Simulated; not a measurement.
# The cost of calculations on AgCl

AgCl (SMILES [Ag+].[Cl-]) has 2 atoms, and is taken here as neutral and with spin multiplicity 1. A run at the CCSD(T)/def2-TZVPPD level (107 basis functions) finished in 3.9 s, on 2 threads of an Intel Xeon Platinum 8375C (Ice Lake). Every run below took under ten seconds.

No bond of normal length joins Ag and Cl, which come within 3.43 Å. Single points, run with an electronic-structure code. Settings: def2-TZVPPD (107 functions); core potential. Each run used 2 threads of an Intel Xeon Platinum 8375C (Ice Lake).
- PBE-D4: 2.2 s; energy −606.99803 hartree
- r²SCAN-D4: 3.8 s; energy −607.18348 hartree
- B3LYP-D4: 1.0 s; energy −607.24446 hartree
- PBE0-D4: 0.90 s; energy −607.01129 hartree, HOMO–LUMO gap 2.06 eV
- ωB97M-V: 2.7 s; energy −607.07678 hartree
- CCSD(T) (5 frozen orbitals): 3.9 s; energy −606.46711 hartree, correlation energy −0.84870 hartree

At the same numerical settings on the same kind of machine, r²SCAN-D4 took about 1.8 times as long as PBE-D4, ωB97M-V about 1.3 times and CCSD(T) about 1.8 times. No ratio to PBE-D4 is drawn for PBE0-D4, because of a very short run.

The CCSD(T) run was launched with `dft run in.yaml --threads 2 --pin off --events-out ev --progress --plain --max-ram 5222MiB`.

Each time is the wall time of a single run on a shared host, where other jobs can slow it. The program was a development build of December 2026, and later builds may differ in speed. Unless noted, its times include a search for a lower state from other starts. Results belong to these settings; their convergence is not shown here.
